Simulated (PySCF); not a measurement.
# What CAM-B3LYP and PBE0 cost for CH5NO2

CH5NO2 (SMILES NC=O.O) has 9 atoms, and is taken here as neutral and with spin multiplicity 1. An NMR calculation at the PBE0/pcSseg-2 level (214 basis functions) finished in 37 s in PySCF, on 1 thread of an Arm Neoverse N1. Every run below took under a minute.

Neighbour distances include: C–O 1.22 Å, C–N 1.34 Å, O–H 0.96 to 0.98 Å, N–H 1.01 to 1.02 Å. No bond of normal length joins H2O and CH3NO, which come within 1.83 Å. TDDFT calculation with polarisability, run with PySCF 2.14.0 (with in-house routines). Settings: def2-SVPD (126 functions); density fitting. CAM-B3LYP (6 singlets and 2 triplets) took 17 s on 1 thread of an Arm Neoverse N1. Result: lowest singlet excitation 5.88 eV, HOMO–LUMO gap 10.73 eV.

The geometry is the same as above. NMR calculation with field gradients, run with PySCF 2.14.0 (with in-house routines). Settings: pcSseg-2 (214 functions); density fitting. PBE0 took 37 s on 1 thread of an Arm Neoverse N1. Result: mean C shielding 14.2 ppm, mean H shielding 25.94 ppm, HOMO–LUMO gap 8.26 eV.

Times are wall-clock times, each measured once on a shared host, where other jobs can slow it. The results hold for the settings shown, and need not be converged.
